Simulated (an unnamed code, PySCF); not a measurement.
# Timings for C5H10: BP86, PBE0-DH and more

C5H10 (SMILES C[CH][CH+]CC) has 15 atoms, and is taken here with a charge of +1 and with spin multiplicity 2.

Neighbour distances: C–C 1.41 to 1.52 Å, C–H 1.10 to 1.13 Å. Single points, computed with PySCF 2.14.0 (with in-house routines). Settings: unrestricted; density fitting. Hardware for each run: 1 thread of an Intel Xeon Platinum 8488C (Sapphire Rapids).

| Method | Basis | Energy (hartree) | Wall time | Notes |
| --- | --- | --- | --- | --- |
| BP86-D3(BJ) | def2-TZVPP (295 functions) | −196.29901 | 36 s |  |
| B97-2 | def2-TZVPP (295 functions) | −196.22254 | 28 s |  |
| ωB97X-D3(BJ) | ma-def2-TZVP (235 functions) | −196.47651 | 20 s | continuum solvent, dichloromethane |

At the same numerical settings on the same kind of machine, B97-2/def2-TZVPP took about 0.76 times as long as BP86-D3(BJ)/def2-TZVPP. A ratio under one can come from fewer iterations or a quieter host. No ratio to BP86-D3(BJ)/def2-TZVPP is drawn for ωB97X-D3(BJ)/ma-def2-TZVP, since the runs differ in settings.

Another geometry was used too. Neighbour distances: C–C 1.33 to 1.53 Å, C–H 1.09 to 1.10 Å. Single point, run with the unnamed code. Settings: aug-pcseg-2 (460 functions); unrestricted; density fitting; PBE0-DH (5 frozen orbitals). Result: energy −196.03366 hartree.

The PBE0-DH/aug-pcseg-2 run was launched with `dft run in.yaml --threads 4 --pin off --events-out ev --progress --plain --max-ram 10444MiB`.

Times are wall-clock times, each measured once on a shared host, where other jobs can slow it. The results hold for the settings shown, and need not be converged.
